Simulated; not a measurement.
# Mo31GeS63 at 2 levels of theory: results, times and hardware

The system is a supercell of composition Mo31GeS63 with a charge of +2 per cell. A run at the HSE06 level (95 atoms, 1×1×1 shifted k mesh) took 38 s, on one NVIDIA H100 GPU and 4 threads of an AMD EPYC 7R13 (Zen 3). Every run below took under a minute.

Cell: 95 atoms, edges of 12.489, 12.489 and 12.083 Å, angles of 90°, 90° and 120°, 17.18 Å³ per atom. Single points with forces, run with an electronic-structure code. Settings: a 1×1×1 shifted k mesh; no spin polarisation. Hardware for each run: one NVIDIA H100 GPU and 4 threads of an AMD EPYC 7R13 (Zen 3).

| Method | Basis | Gap (eV) | Largest force (eV/Å) | Wall time |
| --- | --- | --- | --- | --- |
| r²SCAN | PAW (an earlier set), 500 eV | 0.24 | 0.282 | 4.5 s |
| HSE06 | PAW (an earlier set), 420 eV | – | 0.584 | 38 s |

No ratio is drawn from the two times, since the runs differ in settings. At one k point in this cell, the results of HSE06 may be off.

Times are wall-clock times, each measured once on a shared host, where other jobs can slow it. Other jobs may have used the GPU too. The program was a development build of December 2026, and later builds may differ in speed. Gaps lie between the cell's highest filled and lowest empty level on the k mesh. The results hold for the settings shown, and need not be converged.
